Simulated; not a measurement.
# The cost of calculations on CH2GaLiSe

CH2GaLiSe has 6 atoms, and is taken here with a charge of +1 and with spin multiplicity 2. A run at the r²SCAN-D4/def2-SVP level (97 basis functions) needed 3.9 s, on 2 threads of an Arm Neoverse V1. Every run below took under a minute.

Neighbour distances include: Ga–Se 2.51 Å, C–Se 1.92 Å, Ga–C 2.20 Å, Li–Ga 2.62 Å. Single points, computed with an electronic-structure code. Settings: unrestricted. Hardware for each run: 2 threads of an Arm Neoverse V1.

| Method | Basis | Energy (hartree) | Wall time | Notes |
| --- | --- | --- | --- | --- |
| r²SCAN-D4 | def2-SVP (97 functions) | −4372.39036 | 3.9 s | no search from other starts |
| HF | STO-3G (48 functions) | −4320.30670 | 12 s |  |

No ratio is drawn from the two times, since the runs differ in settings. ⟨S²⟩ of the unrestricted determinant reaches 1.72, against 0.75 for a pure spin state.

The r²SCAN-D4/def2-SVP run was launched with `dft run input.yaml --threads 2 --pin off --max-ram 4350MiB --events-out events.jsonl --progress --plain --runs-dir runs`.

Each time is the wall time of a single run on a host shared with other jobs, which makes it rough. The program was a development build of December 2026, and later builds may differ in speed. Unless noted, its times include a search for a lower state from other starts. Results belong to these settings; their convergence is not shown here.
